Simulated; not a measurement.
# Ca2AlH10O8Br: results and run times by method

The system is a periodic cell of composition Ca2AlH10O8Br. A run at the r²SCAN level (22 atoms, 5×4×3 k mesh) needed 41 s, on 1 thread of an Intel Xeon 6975P-C (Granite Rapids).

Cell: 22 atoms, space group P-1, edges of 5.776, 5.822 and 9.115 Å, angles of 89.8°, 71.8° and 60.3°, 11.30 Å³ per atom. Single points with forces, stress, populations and field gradients, run with an electronic-structure code. Settings: a 5×4×3 k mesh; no spin polarisation. Each run used 1 thread of an Intel Xeon 6975P-C (Granite Rapids).
- PBE (plane waves to 420 eV with PAW): 22 s; gap 4.08 eV, pressure −0.4 GPa, largest force 0.183 eV/Å
- r²SCAN (plane waves to 500 eV with PAW): 41 s; gap 4.60 eV, pressure −3.2 GPa, largest force 0.606 eV/Å

No ratio is drawn from the two times, since the runs differ in settings.

The r²SCAN run was launched with `dft run input.yaml --threads 1 --pin off --max-ram 2560MiB --backend cpu --events-out ev --progress --plain --runs-dir out`.

Each time is the wall time of a single run on a host shared with other jobs, which makes it rough. The program was a development build of December 2026, and later builds may differ in speed. Gaps are read on the k mesh, which can miss the band edges. Results belong to these settings; their convergence is not shown here.
